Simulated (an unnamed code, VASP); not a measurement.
# AlN: results and run times by method

The system is a crystal of composition AlN. A run at the G₀W₀+BSE@LDA level (4 atoms, 5×5×4 k mesh) finished in 6.1 min in VASP, with 1 MPI rank on an Intel Xeon Platinum 8259CL (Cascade Lake).

Cell: 4 atoms, space group P6_3/mmc, edges of 3.312, 3.312 and 4.188 Å, angles of 90°, 90° and 120°, 9.95 Å³ per atom. Single points, run with VASP 6.6.1. Settings: no spin polarisation.

| Method | Basis | k mesh | Gap (eV) | Lowest direct exciton (eV) | Pressure (GPa) | Wall time | Hardware | Notes |
| --- | --- | --- | --- | --- | --- | --- | --- | --- |
| LDA | PAW (Al, N), 520 eV | 9×9×7 | 3.29 | – | −8.2 | 30 s | 1 MPI rank, AMD EPYC 7R43 (Zen 3) | also forces and stress |
| PBEsol | PAW (Al, N), 520 eV | 9×9×7 | 3.19 | – | −3.5 | 28 s | 1 MPI rank, AMD EPYC 7R43 (Zen 3) | also forces and stress |
| r²SCAN | PAW (Al, N), 520 eV | 9×9×7 | 3.86 | – | −5.6 | 1.8 min | 1 MPI rank, AMD EPYC 7R43 (Zen 3) | also forces and stress |
| HSE06 | PAW (Al, N), 520 eV | 6×6×4 | 4.53 | – | −5.8 | 15 min | 1 MPI rank, AMD EPYC 9R45 (Zen 5) | also forces and stress |
| G₀W₀@LDA | PAW (Al_GW, N_GW), 500 eV | 5×5×4 | 4.72 | – | – | 20 min | 1 MPI rank, Intel Xeon Platinum 8259CL (Cascade Lake) | 253 bands; screening to 150 eV; PRECFOCK = Fast |
| G₀W₀@PBE | PAW (Al_GW, N_GW), 450 eV | 4×4×4 | 4.78 | – | – | 6.3 min | 1 MPI rank, Intel Xeon 6975P-C (Granite Rapids) | 343 bands; screening to 240 eV; PRECFOCK = Fast |
| QSGW₀@PBEsol | PAW (Al_GW, N_GW), 450 eV | 4×4×3 | 4.99 | – | – | 9.4 min | 1 MPI rank, AMD EPYC 9R45 (Zen 5) | 105 bands; screening to 150 eV; 4 iterations; PRECFOCK = Fast |
| G₀W₀+BSE@LDA | PAW (Al_GW, N_GW), 450 eV | 5×5×4 | 4.60 | 4.02 | – | 6.1 min | 1 MPI rank, Intel Xeon Platinum 8259CL (Cascade Lake) | 77 bands; screening to 120 eV; BSE over 4 filled and 6 empty bands; PRECFOCK = Fast in GW |

On like hardware and at like settings, r²SCAN took about 3.7 times as long as LDA. No ratio to LDA is drawn for the other higher levels, since the runs differ in hardware and settings. The gap is 0.57 eV wider with r²SCAN than with LDA. The 4.72 eV of G₀W₀@LDA is a quasiparticle gap; its starting point has 3.28 eV. The exciton of G₀W₀+BSE@LDA is to be compared with that run's direct quasiparticle gap of 4.60 eV. The times of r²SCAN and HSE06 include a first step with PBE, which took 29 s and 7.4 s. Of the 6.1 min for G₀W₀+BSE@LDA, the GW step itself took 4.4 min and the BSE step took 75 s.

Another cell: 4 atoms, space group P6_3/mmc, edges of 2.833, 2.833 and 4.841 Å, angles of 90°, 90° and 120°, 8.41 Å³ per atom. Single points, computed with the unnamed code. Settings: no spin polarisation.

| Method | Basis | k mesh | Gap (eV) | Pressure (GPa) | Correlation energy (eV/atom) | Notes |
| --- | --- | --- | --- | --- | --- | --- |
| PBE | PAW, 420 eV | 12×12×6 | 4.92 | 6.3 | – | also forces, stress and bands on a path |
| r²SCAN | PAW, 500 eV | 9×9×4 | 5.88 | 0.0 | – | also forces and stress |
| HF | PAW, 420 eV | 9×9×4 | 14.45 | −4.4 | – | also forces, stress, bands on a path and fields on a grid |
| HSE06 | PAW, 420 eV | 6×6×4 | 6.40 | −1.7 | – | also forces, stress, bands on a path and fields on a grid |
| RPA@PBE | norm-conserving potentials, 1240 eV | 6×6×4 | – | – | −6.892 | response to 260 eV, extrapolated; also fields on a grid |
| G₀W₀@PBE | PAW, 420 eV | 6×6×4 | 6.64 | – | – | 232 empty bands; screening to 210 eV; contour deformation |

No ratio to PBE is drawn for the higher levels, since the runs differ in hardware and settings. The 6.64 eV of G₀W₀@PBE is a quasiparticle gap; its starting point has 5.01 eV.

Starting cell: 4 atoms, space group P6_3mc, edges of 3.110, 3.110 and 4.980 Å, angles of 90°, 90° and 120°, 10.43 Å³ per atom. Relaxations of cell and atoms, computed with VASP 6.6.1. Settings: plane waves to 600 eV with PAW (Al, N); no spin polarisation.

| Method | k mesh | Relaxed volume (Å³/atom) | Gap (eV) | Wall time | Hardware |
| --- | --- | --- | --- | --- | --- |
| PBE | 8×8×5 | 10.62 | 4.06 | 40 s | 1 MPI rank, Intel Xeon Platinum 8488C (Sapphire Rapids) |
| r²SCAN | 8×8×5 | 10.39 | 4.93 | 97 s | 1 MPI rank, Intel Xeon 6975P-C (Granite Rapids) |
| PBE0 | 6×6×4 | 10.36 | 6.37 | 7.6 min | 4 MPI ranks, AMD EPYC 9R45 (Zen 5) |

No ratio to PBE is drawn for r²SCAN or PBE0, since the runs differ in hardware or settings. The cell relaxes to 10.39 Å³ per atom with r²SCAN, against 10.62 with PBE. The times of r²SCAN and PBE0 include a first step with PBE, which took 7.4 s and 2.7 s.

Cell: 4 atoms, space group P6_3/mmc, edges of 3.312, 3.312 and 4.188 Å, angles of 90°, 90° and 120°, 9.95 Å³ per atom. Single points, computed with the unnamed code. Settings: plane waves to 420 eV with PAW; a 6×6×4 k mesh; no spin polarisation.

| Method | Gap (eV) | Pressure (GPa) | Notes |
| --- | --- | --- | --- |
| PBE | 3.26 | 0.3 | also forces and stress |
| PBE0 | 5.24 | −5.8 | also forces, stress and bands on a path |
| G₀W₀@PBEsol | 4.80 | – | 294 empty bands; screening to 220 eV; contour deformation |

No ratio to PBE is drawn for PBE0 or G₀W₀@PBEsol, since the runs differ in hardware and settings. The gap is 1.98 eV wider with PBE0 than with PBE. The 4.80 eV of G₀W₀@PBEsol is a quasiparticle gap; its starting point has 3.17 eV.

Each step of the G₀W₀+BSE@LDA run was launched with `mpirun -np 1 vasp_std > vasp.out`.

Times are wall-clock times, each measured once on a shared host, where other jobs can slow it. Gaps are read on the k mesh, which can miss the band edges. Results belong to these settings; their convergence is not shown here.
